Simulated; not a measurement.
# Timings for C2H9BSi: LDA, CCSD(T) and more

C2H9BSi (SMILES CBC[SiH3]) has 13 atoms, and is taken here as neutral and with spin multiplicity 1. A run at the CCSD(T)/def2-TZVPP level (261 basis functions) finished in 69 s, on 4 threads of an AMD EPYC 7B13 (Zen 3).

Neighbour distances include: Si–C 1.89 Å, B–C 1.54 to 1.56 Å, Si–H 1.49 Å, C–H 1.09 to 1.10 Å. Single points, run with an electronic-structure code. Each one ran with 4 threads of an AMD EPYC 7B13 (Zen 3).

| Method | Basis | Energy (hartree) | Correlation energy (hartree) | HOMO–LUMO gap (eV) | Dipole (D) | Wall time | Notes |
| --- | --- | --- | --- | --- | --- | --- | --- |
| LDA | def2-TZVPP (261 functions) | −393.76002 | – | 5.26 | – | 1.1 s |  |
| revPBE-D4 | def2-TZVPP (261 functions) | −395.94594 | – | 5.56 | – | 1.7 s |  |
| B97M-V | def2-TZVPP (261 functions) | −395.95849 | – | 6.17 | – | 6.0 s |  |
| r²SCAN-D4 | def2-TZVPP (261 functions) | −395.91907 | – | 6.14 | 0.77 | 3.2 s | also forces |
| HSE06-D4 | def2-TZVPP (261 functions) | −395.74374 | – | 6.99 | – | 2.5 s |  |
| PBE0 | def2-TZVPP (261 functions) | −395.75128 | – | – | – | 2.0 s |  |
| ωB97X-V | def2-TZVPP (261 functions) | −395.94395 | – | 12.35 | – | 5.5 s |  |
| PBE-QIDH | def2-TZVPP (261 functions) | −395.65331 | – | – | – | 4.0 s | 8 frozen orbitals |
| MP2 | def2-QZVPP (511 functions) | −395.28559 | −0.62540 | – | – | 17 s | 8 frozen orbitals |
| RPA@PBE | def2-TZVPP (261 functions) | −395.67276 | −1.07128 | – | – | 3.8 s | 8 frozen orbitals |
| CCSD(T) | def2-TZVPP (261 functions) | −395.31668 | −0.67072 | – | – | 69 s | 8 frozen orbitals |

On like hardware and at like settings, PBE-QIDH/def2-TZVPP took about 3.5 times as long as LDA/def2-TZVPP, RPA@PBE/def2-TZVPP about 3.3 times and CCSD(T)/def2-TZVPP about 60 times. No ratio to LDA/def2-TZVPP is drawn for r²SCAN-D4/def2-TZVPP or MP2/def2-QZVPP, since the runs differ in settings.

The CCSD(T)/def2-TZVPP run was launched with `dft run in.yaml --threads 4 --pin off --events-out ev --progress --plain --max-ram 10444MiB`.

Each time is the wall time of a single run on a shared host, where other jobs can slow it. The times of the program are those of a development build of December 2026. Unless noted, its times include a search for a lower state from other starts. Results belong to these settings; their convergence is not shown here.
